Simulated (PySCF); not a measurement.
# The cost of calculations on C9H9EuO6

C9H9EuO6 has 25 atoms, and is taken here as neutral and with spin multiplicity 1. A run at the CAM-B3LYP level (288 basis functions) took 48 s in PySCF, on 8 threads of an Arm Neoverse V1, building on an earlier run. Every run below took under a minute.

Neighbour distances include: Eu–O 2.33 Å, Eu–C 3.35 Å, C–O 1.26 Å, C–C 1.40 Å. Single points with forces, run with PySCF 2.14.0. Settings: Eu lcecp-1-SVP with ECP52, O def2-SVP, C def2-SVP, H def2-SVP (288 functions); density fitting; 6 f electrons in the core, outside the multiplicity; started from an earlier run. Each one ran with 8 threads of an Arm Neoverse V1.

| Method | Energy (hartree) | HOMO–LUMO gap (eV) | Wall time |
| --- | --- | --- | --- |
| BP86 | −834.77573 | 3.21 | 27 s |
| TPSS | −834.84154 | 3.35 | 46 s |
| CAM-B3LYP | −834.33671 | 7.51 | 48 s |
| ωB97X | −834.50471 | 9.49 | 49 s |

No ratio to BP86 is drawn for TPSS, CAM-B3LYP or ωB97X, because of a start from an earlier run.

The CAM-B3LYP run was launched with `OMP_NUM_THREADS=8 python run.py`.

Times are wall-clock times, each measured once on a host shared with other jobs, which makes it rough. Results belong to these settings; their convergence is not shown here.
